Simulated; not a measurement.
# MgZnO2: results and run times by method

The system is a crystal of composition MgZnO2. A run at the r²SCAN level (8 atoms, 10×10×10 k mesh) finished in 90 s, on 8 threads of an Intel Xeon Platinum 8259CL (Cascade Lake).

Cell: 8 atoms, space group Cm, edges of 3.268, 5.610 and 6.121 Å, angles of 117.8°, 105.5° and 90°, 11.83 Å³ per atom. Single points with forces and stress, run with an electronic-structure code. Settings: no spin polarisation.
- LDA (plane waves to 420 eV with PAW (an earlier set); 10×10×10 mesh; also polarisation): 35 s on 8 threads of an Intel Xeon Platinum 8259CL (Cascade Lake); gap 1.91 eV, pressure −5.1 GPa, largest force 0.080 eV/Å
- PBEsol (plane waves to 420 eV with PAW (an earlier set); 14×8×14 mesh): 31 s on 4 threads of an Intel Xeon Platinum 8488C (Sapphire Rapids); gap 1.88 eV, pressure 0.0 GPa, largest force 0.001 eV/Å
- r²SCAN (plane waves to 500 eV with PAW (an earlier set); 10×10×10 mesh; also polarisation): 90 s on 8 threads of an Intel Xeon Platinum 8259CL (Cascade Lake); gap 2.49 eV, pressure −0.2 GPa, largest force 0.071 eV/Å

No ratio to LDA is drawn for r²SCAN, since the runs differ in settings.

The r²SCAN run was launched with `dft run input.yaml --threads 8 --pin off --max-ram 22528MiB --backend cpu --events-out ev --progress --plain --runs-dir out`.

Each time is the wall time of a single run on a host shared with other jobs, which makes it rough. The program was a development build of December 2026, and later builds may differ in speed. Gaps are read on the k mesh, which can miss the band edges. The results hold for the settings shown, and need not be converged.
